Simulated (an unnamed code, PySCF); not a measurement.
# How long does CCSD(T) take for C3H5FN2Si?

C3H5FN2Si (SMILES Fc1nccn1[SiH3]) has 12 atoms, and is taken here as neutral and with spin multiplicity 1. A run at the CCSD(T)/def2-SVP level (127 basis functions) finished in 22 s in the unnamed code, on 2 threads of an Intel Xeon Platinum 8259CL (Cascade Lake).

Neighbour distances include: Si–N 1.80 Å, C–F 1.33 Å, C–N 1.30 to 1.41 Å, C–C 1.38 Å. Single points, run with the unnamed code. Each run used 2 threads of an Intel Xeon Platinum 8259CL (Cascade Lake).
- MP2 (def2-TZVPP, 298 functions; 11 frozen orbitals): 14 s; energy −615.16232 hartree, correlation energy −1.23913 hartree
- CCSD(T) (def2-SVP, 127 functions; 11 frozen orbitals): 22 s; energy −614.51203 hartree, correlation energy −1.07027 hartree

No cost ratio is given, since the runs differ in settings.

Another geometry was used too. Neighbour distances include: Si–N 1.76 Å, C–F 1.33 Å, C–N 1.29 to 1.38 Å, C–C 1.36 Å. NMR calculation with field gradients and fields on a grid, computed with PySCF 2.14.0 (with in-house routines). Settings: pcSseg-1 (151 functions); density fitting; PBE0. Result: mean C shielding 48.2 ppm, mean H shielding 26.03 ppm, HOMO–LUMO gap 6.61 eV.

Neighbour distances include: Si–N 1.76 Å, C–F 1.33 Å, C–N 1.29 to 1.38 Å, C–C 1.36 Å. Single point, run with the unnamed code. Settings: def2-SVP (127 functions); no search from other starts. r²SCAN-D4 took 2.5 s on 2 threads of an Intel Xeon Platinum 8259CL (Cascade Lake). Result: energy −615.63604 hartree, HOMO–LUMO gap 5.36 eV.

The CCSD(T)/def2-SVP run was launched with `dft run input.yaml --threads 2 --pin off --max-ram 5220MiB --events-out events.jsonl --progress --plain --runs-dir runs`.

Times are wall-clock times, each measured once on a shared host, where other jobs can slow it. The unnamed code was a development build of December 2026, and later builds may differ in speed. Unless noted, its times include a search for a lower state from other starts. The results hold for the settings shown, and need not be converged.
